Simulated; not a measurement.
# The cost of calculations on Ca2Pd3Ge

The system is a crystal of composition Ca2Pd3Ge. A relaxation of cell and atoms at the r²SCAN level (6 atoms, 7×7×7 k mesh) needed 71 s, on 2 threads of an Arm Neoverse V2. Every run below took under ten minutes.

Starting cell: 6 atoms, space group R-3m, edges of 5.245 Å, angles of 64.7°, 18.75 Å³ per atom. Relaxations of cell and atoms, run with an electronic-structure code. Settings: no spin polarisation.

| Method | Basis | k mesh | Relaxed volume (Å³/atom) | Gap (eV) | Wall time | Hardware | Notes |
| --- | --- | --- | --- | --- | --- | --- | --- |
| PBE | PAW, 420 eV | 12×12×12 | 19.18 | none | 8.9 min | 1 thread, Intel Xeon at 2.5 GHz (Skylake/Cascade Lake) |  |
| PBEsol | PAW, 420 eV | 9×9×9 | 18.23 | none | 5.4 min | 1 thread, Arm Neoverse N1 | also fields on a grid |
| r²SCAN | PAW, 500 eV | 7×7×7 | 18.68 | none | 71 s | 2 threads, Arm Neoverse V2 |  |

No ratio to PBE is drawn for r²SCAN, since the runs differ in hardware and settings.

The r²SCAN run was launched with `dft run input.yaml --threads 2 --pin off --max-ram 5120MiB --backend cpu --events-out ev --progress --plain --runs-dir out`.

Times are wall-clock times, each measured once on a shared host, where other jobs can slow it. The program was a development build of December 2026, and later builds may differ in speed. Results belong to these settings; their convergence is not shown here.
